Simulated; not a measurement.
# Cs2: results and run times by method

Cs2 (SMILES [Cs][Cs]) has 2 atoms, and is taken here as neutral and with spin multiplicity 1. A geometry optimisation at the B2PLYP/def2-TZVPP level (72 basis functions) took 23 s, on 2 threads of an AMD EPYC 7R13 (Zen 3). Every run below took under a minute.

Neighbour distances at the start: Cs–Cs 4.76 Å. Geometry optimisations, run with an electronic-structure code. Settings: def2-TZVPP (72 functions); core potential. Hardware for each run: 2 threads of an AMD EPYC 7R13 (Zen 3).
- PBE-D4: 6.4 s; energy −40.31261 hartree
- r²SCAN-D4: 15 s; energy −40.30729 hartree
- B3LYP-D4: 7.6 s; energy −40.31397 hartree
- B2PLYP (no frozen orbitals): 23 s; energy −40.15682 hartree

No ratio to PBE-D4 is drawn for r²SCAN-D4, B3LYP-D4 or B2PLYP, because of possibly different numbers of steps.

The B2PLYP run was launched with `dft run input.yaml --threads 2 --pin off --max-ram 5120MiB --backend cpu --events-out ev --progress --plain --runs-dir out`.

Times are wall-clock times, each measured once on a host shared with other jobs, which makes it rough. The program was a development build of December 2026, and later builds may differ in speed. Unless noted, its times include a search for a lower state from other starts. The results hold for the settings shown, and need not be converged.
